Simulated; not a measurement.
C6H14N2Ni: results and run times by method

C6H14N2Ni has 23 atoms, and is taken here with a charge of +1 and with spin multiplicity 2. A run at the PBE0-D4/def2-TZVP level (377 basis functions) needed 71 s, on 4 threads of an Intel Xeon 6975P-C (Granite Rapids). Every run below took under five minutes.

Neighbour distances include: Ni–N 1.95 Å, Ni–C 1.92 Å, C–N 1.31 to 1.45 Å, C–C 1.44 Å. Single points, run with an electronic-structure code. Settings: def2-TZVP (377 functions); unrestricted; no search from other starts. Hardware for each run: 4 threads of an Intel Xeon 6975P-C (Granite Rapids).

Method     Energy (hartree)  Wall time  Notes
PBE-D4     −1854.11048       13 s       started from an earlier run
r²SCAN-D4  −1854.56738       43 s       started from an earlier run
PBE0-D4    −1854.11463       71 s

No ratio to PBE-D4 is drawn for r²SCAN-D4 or PBE0-D4, because of different settings or a start from an earlier run.

The PBE0-D4 run was launched with:
    dft run in.yaml --threads 4 --pin off --events-out ev --progress --plain --max-ram 9574MiB

Each time is the wall time of a single run on a shared host, where other jobs can slow it. The times of the program are those of a development build of December 2026. Results belong to these settings; their convergence is not shown here.
